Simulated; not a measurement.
# How long does MP2 take for Ga4Al4?

Ga4Al4 has 8 atoms, and is taken here as neutral and with spin multiplicity 1. A run at the MP2/def2-SVP level (200 basis functions) needed 12 s, on 4 threads of an Arm Neoverse V2, building on an earlier run.

Neighbour distances: Ga–Ga 2.47 to 2.52 Å, Ga–Al 2.46 to 2.88 Å, Al–Al 2.55 to 2.92 Å. Single points, run with an electronic-structure code. Settings: no search from other starts; started from an earlier run. Hardware for each run: 4 threads of an Arm Neoverse V2.

| Method | Basis | Energy (hartree) | Correlation energy (hartree) | HOMO–LUMO gap (eV) | Dipole (D) | Wall time | Notes |
| --- | --- | --- | --- | --- | --- | --- | --- |
| PBE-D4 | def2-TZVP (340 functions) | −8667.59611 | – | 0.92 | 0.59 | 11 s | also forces |
| revPBE-D4 | def2-TZVP (340 functions) | −8668.52774 | – | 0.94 | – | 8.5 s |  |
| r²SCAN-D4 | def2-TZVP (340 functions) | −8669.10145 | – | 1.06 | – | 20 s |  |
| PBE0-D4 | def2-TZVP (340 functions) | −8667.79666 | – | 2.01 | – | 28 s |  |
| PBE-QIDH | def2-TZVP (340 functions) | −8666.05614 | – | – | – | 34 s | 56 frozen orbitals |
| MP2 | def2-SVP (200 functions) | −8660.45547 | −1.16502 | – | – | 12 s | 56 frozen orbitals |

No ratio to PBE-D4/def2-TZVP is drawn for the higher levels, since the runs differ in settings.

The MP2/def2-SVP run was launched with `dft run in.yaml --threads 4 --pin off --events-out ev --progress --plain --max-ram 4787MiB`.

Times are wall-clock times, each measured once on a shared host, where other jobs can slow it. The times of the program are those of a development build of December 2026. The results hold for the settings shown, and need not be converged.
